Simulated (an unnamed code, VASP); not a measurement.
# The cost of calculations on Tl2Te

The system is a crystal of composition Tl2Te.

Cell: 3 atoms, space group P-3m1, edges of 4.852, 4.852 and 5.682 Å, angles of 90°, 90° and 60°, 38.63 Å³ per atom. Single points, run with the unnamed code. Settings: plane waves to 420 eV with PAW; an 8×8×6 k mesh; no spin polarisation. Each one ran with 1 thread of an Arm Neoverse V1.

| Method | Gap (eV) | Pressure (GPa) | Largest force (eV/Å) | Wall time | Notes |
| --- | --- | --- | --- | --- | --- |
| PBE | 0.16 | – | – | 17 s | started from an earlier run; also analysis of states |
| PBEsol | 0.09 | −1.9 | 0.071 | 71 s | also forces, stress, bands on a path, DOS, Bader charges, populations and fields on a grid |

Another cell: 3 atoms, space group P-3m1, edges of 4.832, 4.832 and 5.398 Å, angles of 90°, 90° and 120°, 36.38 Å³ per atom. Single point with forces and stress, computed with VASP 6.6.1. Settings: plane waves to 550 eV with PAW (Te, Tl_d); a 6×6×4 k mesh; no spin polarisation. r²SCAN result: gap 0.32 eV, pressure 0.0 GPa.

r²SCAN includes a first step with PBE.

Each step of the r²SCAN run was launched with `mpirun -np 1 vasp_std > vasp.out`.

Each time is the wall time of a single run on a host shared with other jobs, which makes it rough. The unnamed code was a development build of December 2026, and later builds may differ in speed. Gaps are read on the k mesh, which can miss the band edges. The results hold for the settings shown, and need not be converged.
